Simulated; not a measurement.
# What PBE and HSE06 cost for PdCu2

PdCu2 has 3 atoms, and is taken here as neutral and with spin multiplicity 3, which need not be its ground state. A run at the HSE06-D4/def2-TZVP level (130 basis functions) took 6.5 s, on 4 threads of an Intel Xeon at 2.6 GHz, building on an earlier run.

Neighbour distances: Pd–Cu 2.46 Å, Cu–Cu 2.61 Å. Single points, computed with an electronic-structure code. Settings: def2-TZVP (130 functions); unrestricted; no search from other starts; core potential; started from an earlier run. Each one ran with 4 threads of an Intel Xeon at 2.6 GHz.

| Method | Energy (hartree) | Wall time |
| --- | --- | --- |
| BLYP-D4 | −3409.12928 | 7.0 s |
| PBE-D4 | −3408.48492 | 6.0 s |
| r²SCAN-D4 | −3408.95077 | 17 s |
| HSE06-D4 | −3408.42166 | 6.5 s |
| PBE0-D4 | −3408.42767 | 7.0 s |
| ωB97X-V | −3408.54724 | 15 s |

No ratio to PBE-D4 is drawn for the higher levels, because of a start from an earlier run.

The HSE06-D4 run was launched with `dft run in.yaml --threads 4 --pin off --events-out ev --progress --plain --max-ram 3916MiB`.

Times are wall-clock times, each measured once on a shared host, where other jobs can slow it. The program was a development build of December 2026, and later builds may differ in speed. The results hold for the settings shown, and need not be converged.
